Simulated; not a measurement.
# CH2ClSi: results and run times by method

CH2ClSi has 5 atoms, and is taken here as neutral and with spin multiplicity 2. A run at the CCSD(T)/def2-TZVPP level (143 basis functions) finished in 46 s, on 2 threads of an Arm Neoverse V2. Every run below took under a minute.

Neighbour distances: Si–Cl 2.09 Å, Si–C 1.83 Å, C–H 1.09 Å. Single points, run with an electronic-structure code. Settings: def2-TZVPP (143 functions); unrestricted. Each run used 2 threads of an Arm Neoverse V2.

| Method | Energy (hartree) | Correlation energy (hartree) | Wall time | Notes |
| --- | --- | --- | --- | --- |
| PBE-D4 | −788.60501 | – | 2.9 s |  |
| r²SCAN-D4 | −788.91102 | – | 7.0 s |  |
| B3LYP-D4 | −789.03533 | – | 3.9 s |  |
| PBE0-D4 | −788.67104 | – | 4.0 s |  |
| ωB97M-V | −788.92922 | – | 13 s |  |
| CCSD(T) | −787.96309 | −0.48655 | 46 s | 11 frozen orbitals |

No ratio to PBE-D4 is drawn for the higher levels, because of different settings or searches for a lower state. ⟨S²⟩ of the unrestricted determinant reaches 1.04, against 0.75 for a pure spin state.

The CCSD(T) run was launched with `dft run in.yaml --threads 2 --pin off --events-out ev --progress --plain --max-ram 4352MiB`.

Each time is the wall time of a single run on a shared host, where other jobs can slow it. The times of the program are those of a development build of December 2026. Unless noted, its times include a search for a lower state from other starts. Results belong to these settings; their convergence is not shown here.
